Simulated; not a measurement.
# The cost of calculations on C4H4N4

C4H4N4 (SMILES N#Cc1n[nH]cc1N) has 12 atoms, and is taken here as neutral and with spin multiplicity 1. A run at the CCSD(T)/def2-SVP level (132 basis functions) took 36 s, on 2 threads of an Arm Neoverse V2. Every run below took under a minute.

Neighbour distances include: N–N 1.33 Å, C–N 1.18 to 1.38 Å, C–C 1.40 to 1.44 Å, N–H 1.02 Å. Single points, computed with an electronic-structure code. Each one ran with 2 threads of an Arm Neoverse V2.
- MP2 (def2-TZVPP, 304 functions; 8 frozen orbitals): 11 s; energy −373.11099 hartree, correlation energy −1.42806 hartree
- CCSD(T) (def2-SVP, 132 functions; 8 frozen orbitals): 36 s; energy −372.50266 hartree, correlation energy −1.24369 hartree

No cost ratio is given, since the runs differ in settings.

Another geometry was used too. Neighbour distances include: N–N 1.31 Å, C–N 1.15 to 1.38 Å, C–C 1.38 to 1.43 Å, N–H 1.01 Å. Single point, computed with an electronic-structure code. Settings: def2-SVP (132 functions); no search from other starts. r²SCAN-D4 took 2.7 s on 2 threads of an Arm Neoverse V2. Result: energy −373.31768 hartree, HOMO–LUMO gap 4.03 eV.

The CCSD(T)/def2-SVP run was launched with `dft run input.yaml --threads 2 --pin off --max-ram 5220MiB --events-out events.jsonl --progress --plain --runs-dir runs`.

Each time is the wall time of a single run on a shared host, where other jobs can slow it. The times of the program are those of a development build of December 2026. Unless noted, its times include a search for a lower state from other starts. The results hold for the settings shown, and need not be converged.
